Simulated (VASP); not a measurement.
What PBE and r²SCAN cost for Ge6Si

The system is a crystal of composition Ge6Si. A run at the r²SCAN level (7 atoms, 8×8×6 k mesh) took 35 min in VASP, with 1 MPI rank on an AMD EPYC (Zen 5).

Cell: 7 atoms, space group Cmmm, edges of 5.446, 5.446 and 5.828 Å, angles of 90°, 90° and 125.3°, 20.16 Å³ per atom. Single points with forces and stress, run with VASP 6.6.1. Settings: an 8×8×6 k mesh; no spin polarisation.

Method  Basis                   Gap (eV)  Pressure (GPa)  Largest force (eV/Å)  Wall time  Hardware
PBE     PAW (Ge_d, Si), 520 eV  none      0.1             0.004                 24 min     1 MPI rank, AMD EPYC 7R13 (Zen 3)
r²SCAN  PAW (Ge_d, Si), 550 eV  none      −2.3            0.176                 35 min     1 MPI rank, AMD EPYC (Zen 5)

No cost ratio is given, since the runs differ in hardware and settings. The time of r²SCAN includes a first step with PBE, which took 8.9 min.

Each step of the r²SCAN run was launched with:
    mpirun -np 1 vasp_std > vasp.out

Each time is the wall time of a single run on a shared host, where other jobs can slow it. The results hold for the settings shown, and need not be converged.
